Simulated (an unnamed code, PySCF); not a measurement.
# The cost of calculations on C4H4BBrO

C4H4BBrO (SMILES Bc1ccc(Br)o1) has 11 atoms, and is taken here as neutral and with spin multiplicity 1. A run at the CCSD(T)/def2-SVP level (136 basis functions) finished in 24 s in the unnamed code, on 2 threads of an Intel Xeon 6975P-C (Granite Rapids).

Neighbour distances include: C–Br 1.86 Å, C–O 1.33 to 1.41 Å, C–C 1.39 to 1.42 Å, B–C 1.51 Å. Single points, run with the unnamed code. Each one ran with 2 threads of an Intel Xeon 6975P-C (Granite Rapids).
- MP2 (def2-TZVPP, 290 functions; 15 frozen orbitals): 13 s; energy −2827.04540 hartree, correlation energy −1.23597 hartree
- CCSD(T) (def2-SVP, 136 functions; 15 frozen orbitals): 24 s; energy −2826.29185 hartree, correlation energy −1.08591 hartree

No ratio is drawn from the two times, since the runs differ in settings.

Another geometry was used too. Neighbour distances include: C–Br 1.87 Å, C–O 1.32 to 1.37 Å, C–C 1.37 to 1.40 Å, B–C 1.52 Å. TDDFT calculation with polarisability, computed with PySCF 2.14.0 (with in-house routines). Settings: def2-SVPD (196 functions); density fitting; PBE0 (6 singlets and 2 triplets). Result: lowest singlet excitation 4.56 eV, HOMO–LUMO gap 5.01 eV.

Another geometry was used too. Neighbour distances include: C–Br 1.86 Å, C–O 1.32 to 1.37 Å, C–C 1.37 to 1.40 Å, B–C 1.52 Å. Single point, run with the unnamed code. Settings: def2-SVP (136 functions); no search from other starts. r²SCAN-D4 took 2.3 s on 2 threads of an Intel Xeon 6975P-C (Granite Rapids). Result: energy −2828.36892 hartree, HOMO–LUMO gap 3.62 eV.

The CCSD(T)/def2-SVP run was launched with `dft run input.yaml --threads 2 --pin off --max-ram 5220MiB --events-out events.jsonl --progress --plain --runs-dir runs`.

Each time is the wall time of a single run on a host shared with other jobs, which makes it rough. The unnamed code was a development build of December 2026, and later builds may differ in speed. Unless noted, its times include a search for a lower state from other starts. The results hold for the settings shown, and need not be converged.
